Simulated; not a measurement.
# How long does HSE06 take for LiLa2HO3?

The system is a crystal of composition LiLa2HO3. A run at the HSE06 level (7 atoms, 6×6×6 k mesh) took 3.8 min, on 4 threads of an Intel Xeon 6975P-C (Granite Rapids). Every run below took under five minutes.

Cell: 7 atoms, space group Immm, edges of 6.955 Å, angles of 150.3°, 148.5° and 43.8°, 12.41 Å³ per atom. Single points with forces, stress and bands on a path, computed with an electronic-structure code. Settings: no spin polarisation. Each run used 4 threads of an Intel Xeon 6975P-C (Granite Rapids).
- PBE (plane waves to 420 eV with PAW; 10×10×10 mesh): 5.0 s; gap 1.96 eV, pressure 1.4 GPa, largest force 0.026 eV/Å
- r²SCAN (plane waves to 500 eV with PAW; 10×10×10 mesh): 9.3 s; gap 2.37 eV, pressure 0.0 GPa, largest force 0.001 eV/Å
- HSE06 (plane waves to 420 eV with PAW; 6×6×6 mesh; also fields on a grid): 3.8 min; gap 3.16 eV, pressure −1.4 GPa, largest force 0.054 eV/Å
- PBE0 (plane waves to 420 eV with PAW; 6×6×6 mesh; also fields on a grid): 4.1 min; gap 3.88 eV, pressure −1.3 GPa, largest force 0.051 eV/Å

No ratio to PBE is drawn for r²SCAN, HSE06 or PBE0, since the runs differ in settings.

Starting cell: 7 atoms, space group Immm, edges of 6.974 Å, angles of 150.2°, 148.5° and 43.9°, 12.55 Å³ per atom. Relaxation of cell and atoms, run with an electronic-structure code. Further output: fields on a grid. Settings: plane waves to 500 eV with PAW; an 8×8×8 k mesh; no spin polarisation. r²SCAN took 42 s on 4 threads of an Intel Xeon 6975P-C (Granite Rapids). Result: relaxed volume 12.41 Å³/atom, gap 2.37 eV.

The HSE06 run was launched with `dft run input.yaml --threads 4 --pin off --max-ram 5529MiB --backend cpu --events-out ev --progress --plain --runs-dir out`.

Each time is the wall time of a single run on a shared host, where other jobs can slow it. The program was a development build of December 2026, and later builds may differ in speed. Gaps are read on the k mesh, which can miss the band edges. Results belong to these settings; their convergence is not shown here.
